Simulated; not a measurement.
# What r²SCAN and CCSD(T) cost for C7H7ClO

C7H7ClO (SMILES CC1=CC(=CO)C(Cl)=C1) has 16 atoms, and is taken here as neutral and with spin multiplicity 1. A run at the CCSD(T)/def2-SVP level (165 basis functions) needed 2.7 min, on 2 threads of an Arm Neoverse V2. Every run below took under five minutes.

Neighbour distances include: C–Cl 1.73 Å, C–O 1.33 Å, C–C 1.36 to 1.50 Å, O–H 0.97 Å. Single points, computed with an electronic-structure code. Each one ran with 2 threads of an Arm Neoverse V2.

| Method | Basis | Energy (hartree) | Correlation energy (hartree) | Wall time | Notes |
| --- | --- | --- | --- | --- | --- |
| MP2 | def2-TZVPP (388 functions) | −805.15027 | −1.54451 | 36 s | 13 frozen orbitals |
| CCSD(T) | def2-SVP (165 functions) | −804.41315 | −1.35176 | 2.7 min | 13 frozen orbitals |

No cost ratio is given, since the runs differ in settings.

Another geometry was used too. Neighbour distances include: C–Cl 1.73 Å, C–O 1.32 Å, C–C 1.35 to 1.49 Å, O–H 0.98 Å. Single point, run with an electronic-structure code. Settings: def2-SVP (165 functions); no search from other starts. r²SCAN-D4 took 5.7 s on 2 threads of an Arm Neoverse V2. Result: energy −805.72494 hartree, HOMO–LUMO gap 2.89 eV.

The CCSD(T)/def2-SVP run was launched with `dft run input.yaml --threads 2 --pin off --max-ram 5220MiB --events-out events.jsonl --progress --plain --runs-dir runs`.

Each time is the wall time of a single run on a shared host, where other jobs can slow it. The program was a development build of December 2026, and later builds may differ in speed. Unless noted, its times include a search for a lower state from other starts. The results hold for the settings shown, and need not be converged.
